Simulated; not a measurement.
# How long does CCSD(T) take for Al2N2H6F2?

Al2N2H6F2 has 12 atoms, and is taken here as neutral and with spin multiplicity 1. A run at the CCSD(T)/def2-SVP level (122 basis functions) finished in 21 s, on 2 threads of an Arm Neoverse V1.

Neighbour distances include: Al–Al 2.80 Å, Al–F 1.67 Å, Al–N 1.92 to 1.98 Å, Al–H 1.59 Å. Single points, run with an electronic-structure code. Each run used 2 threads of an Arm Neoverse V1.
- PBE0 (def2-SVPD, 182 functions; also forces): 8.1 s; energy −797.05951 hartree, HOMO–LUMO gap 7.84 eV, dipole 1.79 D
- MP2 (def2-TZVPP, 292 functions; 14 frozen orbitals): 9.6 s; energy −796.69779 hartree, correlation energy −1.10666 hartree
- CCSD(T) (def2-SVP, 122 functions; 14 frozen orbitals): 21 s; energy −795.94782 hartree, correlation energy −0.91555 hartree

No ratio to PBE0/def2-SVPD is drawn for MP2/def2-TZVPP or CCSD(T)/def2-SVP, since the runs differ in settings.

Another geometry was used too. Neighbour distances include: Al–Al 2.74 Å, Al–F 1.65 Å, Al–N 1.94 to 1.97 Å, Al–H 1.54 to 1.55 Å. Single point, computed with an electronic-structure code. Settings: def2-SVP (122 functions); no search from other starts. r²SCAN-D4 took 2.8 s on 2 threads of an Arm Neoverse V1. Result: energy −797.38187 hartree, HOMO–LUMO gap 7.31 eV.

The CCSD(T)/def2-SVP run was launched with `dft run input.yaml --threads 2 --pin off --max-ram 5220MiB --events-out events.jsonl --progress --plain --runs-dir runs`.

Times are wall-clock times, each measured once on a host shared with other jobs, which makes it rough. The program was a development build of December 2026, and later builds may differ in speed. Unless noted, its times include a search for a lower state from other starts. The results hold for the settings shown, and need not be converged.
